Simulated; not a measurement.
# What HF and r²SCAN cost for GeSi2NH7O

GeSi2NH7O (SMILES [SiH3]N[SiH2][O][GeH]) has 12 atoms, and is taken here as neutral and with spin multiplicity 1. A run at the r²SCAN-D4/def2-SVP level (131 basis functions) took 3.6 s, on 2 threads of an Arm Neoverse V2. Every run below took under ten seconds.

Neighbour distances include: Ge–O 1.76 Å, Si–O 1.62 Å, Si–N 1.73 Å, Ge–H 1.70 Å. Single points, run with an electronic-structure code. Each one ran with 2 threads of an Arm Neoverse V2.

| Method | Basis | Energy (hartree) | HOMO–LUMO gap (eV) | Wall time | Notes |
| --- | --- | --- | --- | --- | --- |
| r²SCAN-D4 | def2-SVP (131 functions) | −2789.56861 | 2.80 | 3.6 s | no search from other starts |
| HF | STO-3G (53 functions) | −2754.63587 | – | 0.36 s |  |

No cost ratio is given, since the runs differ in settings.

The r²SCAN-D4/def2-SVP run was launched with `dft run input.yaml --threads 2 --pin off --max-ram 6090MiB --events-out events.jsonl --progress --plain --runs-dir runs`.

Times are wall-clock times, each measured once on a shared host, where other jobs can slow it. The times of the program are those of a development build of December 2026. Unless noted, its times include a search for a lower state from other starts. The results hold for the settings shown, and need not be converged.
